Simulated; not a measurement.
# How long does r²SCAN take for C4H6OSSe?

C4H6OSSe (SMILES COC[Se]C=C=S) has 13 atoms, and is taken here as neutral and with spin multiplicity 1. A run at the r²SCAN-D4/def2-SVP level (150 basis functions) needed 1.9 s, on 4 threads of an Arm Neoverse V2. Every run below took under ten seconds.

Neighbour distances include: C–Se 1.94 to 2.01 Å, C–S 1.56 Å, C–O 1.37 to 1.41 Å, C–C 1.29 Å. Single points, computed with an electronic-structure code. Each run used 4 threads of an Arm Neoverse V2.

| Method | Basis | Energy (hartree) | Wall time | Notes |
| --- | --- | --- | --- | --- |
| r²SCAN-D4 | def2-SVP (150 functions) | −3030.18006 | 1.9 s | no search from other starts |
| HF | STO-3G (58 functions) | −2993.59547 | 0.24 s |  |

No cost ratio is given, since the runs differ in settings.

The r²SCAN-D4/def2-SVP run was launched with `dft run input.yaml --threads 4 --pin off --max-ram 7830MiB --events-out events.jsonl --progress --plain --runs-dir runs`.

Each time is the wall time of a single run on a shared host, where other jobs can slow it. The times of the program are those of a development build of December 2026. Unless noted, its times include a search for a lower state from other starts. Results belong to these settings; their convergence is not shown here.
